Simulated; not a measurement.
# LiBH2SeO2 at 2 levels of theory: results, times and hardware

LiBH2SeO2 has 7 atoms, and is taken here as neutral and with spin multiplicity 1. A run at the r²SCAN-D4/def2-SVP level (93 basis functions) finished in 1.7 s, on 1 thread of an Intel Xeon Platinum 8488C (Sapphire Rapids). Every run below took under ten seconds.

Neighbour distances include: B–Se 1.83 Å, B–O 1.42 Å, Li–O 1.77 to 1.78 Å, Li–B 2.23 Å. Single points, computed with an electronic-structure code. Each one ran with 1 thread of an Intel Xeon Platinum 8488C (Sapphire Rapids).

| Method | Basis | Energy (hartree) | Wall time | Notes |
| --- | --- | --- | --- | --- |
| r²SCAN-D4 | def2-SVP (93 functions) | −2585.22825 | 1.7 s | no search from other starts |
| HF | STO-3G (40 functions) | −2554.30488 | 0.30 s |  |

No ratio is drawn from the two times, since the runs differ in settings.

The r²SCAN-D4/def2-SVP run was launched with `dft run input.yaml --threads 1 --pin off --max-ram 2610MiB --events-out events.jsonl --progress --plain --runs-dir runs`.

Each time is the wall time of a single run on a host shared with other jobs, which makes it rough. The times of the program are those of a development build of December 2026. Unless noted, its times include a search for a lower state from other starts. The results hold for the settings shown, and need not be converged.
